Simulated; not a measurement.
CHB2 at 6 levels of theory: results, times and hardware

CHB2 (SMILES [B]1B=C1) has 4 atoms, and is taken here as neutral and with spin multiplicity 2. A run at the CCSD(T)/def2-TZVPP level (107 basis functions) finished in 9.5 s, on 2 threads of an Arm Neoverse V1.

Neighbour distances: B–C 1.37 to 1.58 Å, B–B 1.53 Å, C–H 1.08 Å. Single points, run with an electronic-structure code. Settings: def2-TZVPP (107 functions); unrestricted. Each run used 2 threads of an Arm Neoverse V1.

Method     Energy (hartree)  Correlation energy (hartree)  Wall time  Notes
PBE-D4     −88.09978         –                             1.6 s
r²SCAN-D4  −88.17442         –                             3.6 s
B3LYP-D4   −88.23828         –                             1.6 s
PBE0-D4    −88.10799         –                             1.6 s
ωB97M-V    −88.18815         –                             4.8 s
CCSD(T)    −88.00217         −0.34895                      9.5 s      3 frozen orbitals

No ratio to PBE-D4 is drawn for the higher levels, because of different settings or searches for a lower state. ⟨S²⟩ of the unrestricted determinant reaches 1.17, against 0.75 for a pure spin state. The T1 diagnostic reaches 0.066, so coupled cluster is less dependable here than usual.

The CCSD(T) run was launched with:
    dft run in.yaml --threads 2 --pin off --events-out ev --progress --plain --max-ram 4352MiB

Each time is the wall time of a single run on a shared host, where other jobs can slow it. The program was a development build of December 2026, and later builds may differ in speed. Unless noted, its times include a search for a lower state from other starts. The results hold for the settings shown, and need not be converged.
